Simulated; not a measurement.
# Ga63AlP64: results and run times by method

The system is a supercell of composition Ga63AlP64. A run at the HSE06 level (128 atoms, 1×1×1 shifted k mesh) took 2.1 min, on one NVIDIA GB200 GPU and 8 threads of an Arm Neoverse V2. Every run below took under five minutes.

Cell: 128 atoms, edges of 15.382 Å, angles of 60°, 20.11 Å³ per atom. Single points with forces, populations and analysis of states, run with an electronic-structure code. Settings: a 1×1×1 shifted k mesh; no spin polarisation; symmetry off.
- PBE (plane waves to 420 eV with PAW): 10 s on one NVIDIA H100 GPU and 4 threads of an AMD EPYC 7R13 (Zen 3); gap 1.77 eV, largest force 0.112 eV/Å
- r²SCAN (plane waves to 500 eV with PAW): 19 s on one NVIDIA H100 GPU and 4 threads of an AMD EPYC 7R13 (Zen 3); gap 2.03 eV, largest force 0.050 eV/Å
- HSE06 (plane waves to 420 eV with PAW): 2.1 min on one NVIDIA GB200 GPU and 8 threads of an Arm Neoverse V2; gap 2.47 eV, largest force 0.089 eV/Å

No ratio to PBE is drawn for r²SCAN or HSE06, since the runs differ in hardware or settings. The gap is 0.70 eV wider with HSE06 than with PBE.

The HSE06 run was launched with `dft run in.yaml --threads 8 --pin off --max-ram 118750MiB --runs-dir r --events-out ev --progress --plain --backend cuda --devices 0, --max-vram 170GiB`.

Times are wall-clock times, each measured once on a host shared with other jobs, which makes it rough. Other jobs may have used the GPU too. The times of the program are those of a development build of December 2026. Gaps lie between the cell's highest filled and lowest empty level on the k mesh. Results belong to these settings; their convergence is not shown here.
